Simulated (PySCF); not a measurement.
# CO3Y at 2 levels of theory: results, times and hardware

CO3Y has 5 atoms, and is taken here with a charge of +1 and with spin multiplicity 1. A run at the ωB97X level (87 basis functions) took 3.4 s in PySCF, on 2 threads of an Arm Neoverse V2, building on an earlier run. Every run below took under ten seconds.

Neighbour distances: Y–O 1.99 Å, Y–C 2.49 Å, C–O 1.17 to 1.38 Å. Single points with forces, run with PySCF 2.14.0. Settings: Y def2-SVP with ECP28, O def2-SVP, C def2-SVP (87 functions); density fitting; started from an earlier run. Hardware for each run: 2 threads of an Arm Neoverse V2.

| Method | Energy (hartree) | HOMO–LUMO gap (eV) | Wall time |
| --- | --- | --- | --- |
| BP86 | −301.79116 | 2.34 | 3.1 s |
| ωB97X | −301.65609 | 8.87 | 3.4 s |

No ratio is drawn from the two times, because of a start from an earlier run.

The ωB97X run was launched with `OMP_NUM_THREADS=2 python run.py`.

Each time is the wall time of a single run on a host shared with other jobs, which makes it rough. The results hold for the settings shown, and need not be converged.
